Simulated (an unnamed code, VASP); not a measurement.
ThCl3: results and run times by method

The system is a crystal of composition ThCl3. A run at the HSE06 level (4 atoms, 4×4×4 k mesh) took 53 s in the unnamed code, on 2 threads of an Arm Neoverse V1.

Cell: 4 atoms, space group Pm-3m, edges of 5.484 Å, angles of 90°, 41.24 Å³ per atom. Single points with forces and stress, run with the unnamed code. Settings: no spin polarisation. Each one ran with 2 threads of an Arm Neoverse V1.

Method  Basis        k mesh  Gap (eV)  Pressure (GPa)  Wall time  Notes
PBE     PAW, 420 eV  6×6×6   none      0.0             2.6 s
r²SCAN  PAW, 500 eV  6×6×6   none      −0.2            7.8 s      also populations and fields on a grid
HSE06   PAW, 420 eV  4×4×4   none      −0.5            53 s       also populations and fields on a grid

No ratio to PBE is drawn for r²SCAN or HSE06, since the runs differ in settings.

The cell is the same as above. Single points, computed with VASP 6.6.1. Settings: no spin polarisation.

Method  Basis                 k mesh  Gap (eV)  Pressure (GPa)  Hardware                      Notes
PBE     PAW (Cl, Th), 500 eV  6×6×6   none      −0.1            1 MPI rank, Intel Xeon        also fields on a grid
r²SCAN  PAW (Cl, Th), 800 eV  6×6×6   none      −0.2            1 MPI rank, AMD EPYC (Zen 5)  also fields on a grid
HSE06   PAW (Cl, Th), 400 eV  4×4×4   none      −0.5            1 MPI rank, Intel Xeon

The HSE06 (unnamed code) run was launched with:
    dft run input.yaml --threads 2 --pin off --max-ram 3072MiB --backend cpu --events-out ev --progress --plain --runs-dir out

Each time is the wall time of a single run on a host shared with other jobs, which makes it rough. The times of the unnamed code are those of a development build of December 2026. Results belong to these settings; their convergence is not shown here.
